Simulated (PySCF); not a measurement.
# The cost of calculations on H2S2

H2S2 (SMILES [SH-].[SH]) has 4 atoms, and is taken here with a charge of −1 and with spin multiplicity 2. A run at the CCSD(T)/ma-def2-TZVP level (94 basis functions) needed 70 s in PySCF, on 1 thread of an Intel Xeon Platinum 8259CL (Cascade Lake).

Neighbour distances: S–H 1.35 Å. No bond of normal length joins HS and HS, which come within 2.84 Å. Single points, run with PySCF 2.14.0 (with in-house routines). Settings: ma-def2-TZVP (94 functions); unrestricted. Each one ran with 1 thread of an Intel Xeon Platinum 8259CL (Cascade Lake).

| Method | Energy (hartree) | Correlation energy (hartree) | Wall time | Notes |
| --- | --- | --- | --- | --- |
| HF | −796.25354 | – | 0.58 s | density fitting |
| PBE0-D3(BJ) | −797.35788 | – | 3.6 s | density fitting; also fields on a grid |
| MP2 | −796.60960 | −0.35604 | 2.5 s | 10 frozen orbitals |
| CCSD(T) | −796.66845 | −0.41489 | 70 s | 10 frozen orbitals |

No ratio to HF is drawn for PBE0-D3(BJ), MP2 or CCSD(T), since the runs differ in settings. MP2 gives 86 % of the correlation energy of CCSD(T).

Each time is the wall time of a single run on a shared host, where other jobs can slow it. The results hold for the settings shown, and need not be converged.
